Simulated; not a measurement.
# How long does CCSD(T) take for CH4ClFOSSi?

CH4ClFOSSi (SMILES CO[Si](F)(S)Cl) has 10 atoms, and is taken here as neutral and with spin multiplicity 1. A run at the CCSD(T)/def2-TZVPP level (275 basis functions) finished in 6.0 s, on one NVIDIA H100 GPU and 2 threads of an AMD EPYC 7R13 (Zen 3). Every run below took under ten seconds.

Neighbour distances include: Si–Cl 2.02 Å, Si–S 2.11 Å, Si–F 1.59 Å, Si–O 1.61 Å. Single points, run with an electronic-structure code. Hardware for each run: one NVIDIA H100 GPU and 2 threads of an AMD EPYC 7R13 (Zen 3).

| Method | Basis | Energy (hartree) | Correlation energy (hartree) | HOMO–LUMO gap (eV) | Dipole (D) | Wall time | Notes |
| --- | --- | --- | --- | --- | --- | --- | --- |
| PBE-D4 | def2-TZVPP (275 functions) | −1363.06430 | – | 5.88 | 1.68 | 3.4 s | also forces |
| r²SCAN-D4 | def2-TZVPP (275 functions) | −1363.61638 | – | 6.51 | 1.74 | 3.6 s | also forces |
| PBE0-D4 | def2-TZVPP (275 functions) | −1363.16816 | – | 8.12 | – | 3.0 s |  |
| ωB97M-V | def2-TZVPP (275 functions) | −1363.67046 | – | 12.19 | 1.78 | 6.0 s | also forces |
| ωB97X-V | def2-TZVPP (275 functions) | −1363.55147 | – | 12.65 | – | 4.4 s |  |
| B2PLYP | def2-TZVPP (275 functions) | −1363.28413 | – | – | – | 3.5 s | 18 frozen orbitals |
| MP2 | def2-QZVPP (501 functions) | −1362.07906 | −1.23485 | – | – | 4.4 s | 18 frozen orbitals |
| CCSD(T) | def2-TZVPP (275 functions) | −1362.02871 | −1.22838 | – | – | 6.0 s | 18 frozen orbitals |

No ratio to PBE-D4/def2-TZVPP is drawn for the higher levels, because of different settings or a GPU on a shared host.

The CCSD(T)/def2-TZVPP run was launched with `dft run in.yaml --threads 2 --pin off --events-out ev --progress --plain --max-ram 20480MiB --backend cuda --devices 0, --max-vram 18GiB`.

Each time is the wall time of a single run on a shared host, where other jobs can slow it. Other jobs may have used the GPU too. The program was a development build of December 2026, and later builds may differ in speed. Unless noted, its times include a search for a lower state from other starts. Results belong to these settings; their convergence is not shown here.
